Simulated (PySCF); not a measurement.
How long does CAM-B3LYP take for C3H3NdO6?

C3H3NdO6 has 13 atoms, and is taken here with a charge of −1 and with spin multiplicity 1. A run at the CAM-B3LYP level (172 basis functions) finished in 35 s in PySCF, on 4 threads of an Intel Xeon at 2.5 GHz (Skylake/Cascade Lake), building on an earlier run.

Neighbour distances: Nd–O 2.62 Å, Nd–C 2.94 Å, C–O 1.25 Å, C–H 1.13 Å. Single points with forces, computed with PySCF 2.14.0. Settings: Nd lcecp-0-SVP with ECP50, O def2-SVP, C def2-SVP, H def2-SVP (172 functions); density fitting; 4 f electrons in the core, outside the multiplicity; started from an earlier run. Each one ran with 4 threads of an Intel Xeon at 2.5 GHz (Skylake/Cascade Lake).

Method     Energy (hartree)  HOMO–LUMO gap (eV)  Wall time
PBE        −594.56956        5.14                30 s
CAM-B3LYP  −594.91963        9.25                35 s

No ratio is drawn from the two times, because of a start from an earlier run.

The CAM-B3LYP run was launched with:
    OMP_NUM_THREADS=4 python run.py

Each time is the wall time of a single run on a shared host, where other jobs can slow it. Results belong to these settings; their convergence is not shown here.
